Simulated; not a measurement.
# ZnBSiH5 at 11 levels of theory: results, times and hardware

ZnBSiH5 has 8 atoms, and is taken here as neutral and with spin multiplicity 1. A run at the CCSD(T)/def2-TZVPP level (207 basis functions) took 28 s, on 2 threads of an Intel Xeon 6975P-C (Granite Rapids). Every run below took under a minute.

Neighbour distances: Zn–B 2.23 Å, B–Si 2.01 Å, Si–H 1.49 to 1.50 Å, B–H 1.20 Å. Single points, run with an electronic-structure code. Each run used 2 threads of an Intel Xeon 6975P-C (Granite Rapids).

| Method | Basis | Energy (hartree) | Correlation energy (hartree) | HOMO–LUMO gap (eV) | Dipole (D) | Wall time | Notes |
| --- | --- | --- | --- | --- | --- | --- | --- |
| LDA | def2-TZVPP (207 functions) | −2092.33371 | – | 3.16 | – | 1.0 s |  |
| revPBE-D4 | def2-TZVPP (207 functions) | −2096.55892 | – | 3.17 | – | 1.5 s |  |
| B97M-V | def2-TZVPP (207 functions) | −2096.30613 | – | 3.27 | – | 6.5 s |  |
| r²SCAN-D4 | def2-TZVPP (207 functions) | −2096.65789 | – | 3.44 | 2.88 | 3.2 s | also forces |
| BHLYP-D4 | def2-TZVPP (207 functions) | −2096.67264 | – | 6.15 | – | 3.3 s |  |
| HSE06-D4 | def2-TZVPP (207 functions) | −2096.30295 | – | 3.90 | – | 3.0 s |  |
| PBE0-D4 | def2-TZVPP (207 functions) | −2096.31384 | – | 4.65 | – | 2.7 s |  |
| PBE-QIDH | def2-TZVPP (207 functions) | −2095.96532 | – | – | – | 4.7 s | 15 frozen orbitals |
| MP2 | def2-QZVPP (377 functions) | −2095.15599 | −0.80681 | – | – | 18 s | 15 frozen orbitals |
| RPA@PBE | def2-TZVPP (207 functions) | −2095.37257 | −1.13524 | – | – | 3.9 s | 15 frozen orbitals |
| CCSD(T) | def2-TZVPP (207 functions) | −2095.07366 | −0.77511 | – | – | 28 s | 15 frozen orbitals |

On like hardware and at like settings, PBE-QIDH/def2-TZVPP took about 4.7 times as long as LDA/def2-TZVPP, RPA@PBE/def2-TZVPP about 3.9 times and CCSD(T)/def2-TZVPP about 28 times. No ratio to LDA/def2-TZVPP is drawn for r²SCAN-D4/def2-TZVPP or MP2/def2-QZVPP, since the runs differ in settings.

The CCSD(T)/def2-TZVPP run was launched with `dft run in.yaml --threads 2 --pin off --events-out ev --progress --plain --max-ram 4352MiB`.

Each time is the wall time of a single run on a host shared with other jobs, which makes it rough. The program was a development build of December 2026, and later builds may differ in speed. Unless noted, its times include a search for a lower state from other starts. Results belong to these settings; their convergence is not shown here.
